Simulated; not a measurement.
Timings for InH2S2F: HF and r²SCAN

InH2S2F has 6 atoms, and is taken here as neutral and with spin multiplicity 1. A run at the r²SCAN-D4/def2-SVP level (86 basis functions) needed 2.9 s, on 2 threads of an Arm Neoverse N1. Every run below took under ten seconds.

Neighbour distances: In–S 2.92 Å, In–F 2.24 Å, S–S 2.01 Å, S–H 1.37 to 1.38 Å. Single points, run with an electronic-structure code. Hardware for each run: 2 threads of an Arm Neoverse N1.

Method     Basis                    Energy (hartree)  HOMO–LUMO gap (eV)  Wall time  Notes
r²SCAN-D4  def2-SVP (86 functions)  −1087.24557       3.96                2.9 s      no search from other starts; core potential
HF         STO-3G (52 functions)    −6568.30387       –                   0.75 s

No cost ratio is given, since the runs differ in settings.

The r²SCAN-D4/def2-SVP run was launched with:
    dft run input.yaml --threads 2 --pin off --max-ram 5220MiB --events-out events.jsonl --progress --plain --runs-dir runs

Times are wall-clock times, each measured once on a host shared with other jobs, which makes it rough. The program was a development build of December 2026, and later builds may differ in speed. Unless noted, its times include a search for a lower state from other starts. Results belong to these settings; their convergence is not shown here.
